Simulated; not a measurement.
# Timings for C3H5N: PBE, CCSD(T) and more

C3H5N (SMILES N=C1CC1) has 9 atoms, and is taken here as neutral and with spin multiplicity 1. A run at the CCSD(T)/def2-TZVPP level (194 basis functions) needed 17 s, on 2 threads of an Intel Xeon 6975P-C (Granite Rapids).

Neighbour distances: C–N 1.25 Å, C–C 1.45 to 1.55 Å, N–H 1.02 Å, C–H 1.08 to 1.09 Å. Single points, computed with an electronic-structure code. Settings: def2-TZVPP (194 functions). Each run used 2 threads of an Intel Xeon 6975P-C (Granite Rapids).

| Method | Energy (hartree) | Correlation energy (hartree) | HOMO–LUMO gap (eV) | Wall time | Notes |
| --- | --- | --- | --- | --- | --- |
| PBE-D4 | −171.85899 | – | – | 1.1 s |  |
| r²SCAN-D4 | −171.97160 | – | – | 1.6 s |  |
| B3LYP-D4 | −172.08672 | – | – | 1.2 s |  |
| PBE0-D4 | −171.87175 | – | 6.80 | 1.3 s |  |
| ωB97M-V | −171.99688 | – | – | 3.4 s |  |
| CCSD(T) | −171.70431 | −0.74976 | – | 17 s | 4 frozen orbitals |

At the same numerical settings on the same kind of machine, r²SCAN-D4 took about 1.5 times as long as PBE-D4, ωB97M-V about 3.2 times and CCSD(T) about 16 times.

The CCSD(T) run was launched with `dft run in.yaml --threads 2 --pin off --events-out ev --progress --plain --max-ram 4352MiB`.

Each time is the wall time of a single run on a host shared with other jobs, which makes it rough. The program was a development build of December 2026, and later builds may differ in speed. Unless noted, its times include a search for a lower state from other starts. The results hold for the settings shown, and need not be converged.
